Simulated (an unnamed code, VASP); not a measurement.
NbHg2P3: PBEsol and r²SCAN

The system is a crystal of composition NbHg2P3. A relaxation of cell and atoms at the r²SCAN+rVV10 level (6 atoms, 8×8×8 k mesh) needed 4.8 min in the unnamed code, on 2 threads of an Arm Neoverse V2.

Starting cell: 6 atoms, space group Immm, edges of 7.862 Å, angles of 155.3°, 143.9° and 44.3°, 19.88 Å³ per atom. Relaxation of cell and atoms, run with the unnamed code. Further output: fields on a grid. Settings: plane waves to 500 eV with PAW; an 8×8×8 k mesh; no spin polarisation. r²SCAN+rVV10 took 4.8 min on 2 threads of an Arm Neoverse V2. Result: relaxed volume 21.00 Å³/atom, no gap.

The cell is the same as at the start above. Single point with forces and stress, computed with VASP 6.6.1. Settings: plane waves to 500 eV with PAW (Hg, Nb_sv, P); a 6×6×6 k mesh; no spin polarisation; PBEsol. Result: no gap, pressure 0.2 GPa, largest force 0.044 eV/Å.

The r²SCAN+rVV10 run was launched with:
    dft run input.yaml --threads 2 --pin off --max-ram 2211MiB --backend cpu --events-out ev --progress --plain --runs-dir out

Times are wall-clock times, each measured once on a shared host, where other jobs can slow it. The unnamed code was a development build of December 2026, and later builds may differ in speed. The results hold for the settings shown, and need not be converged.
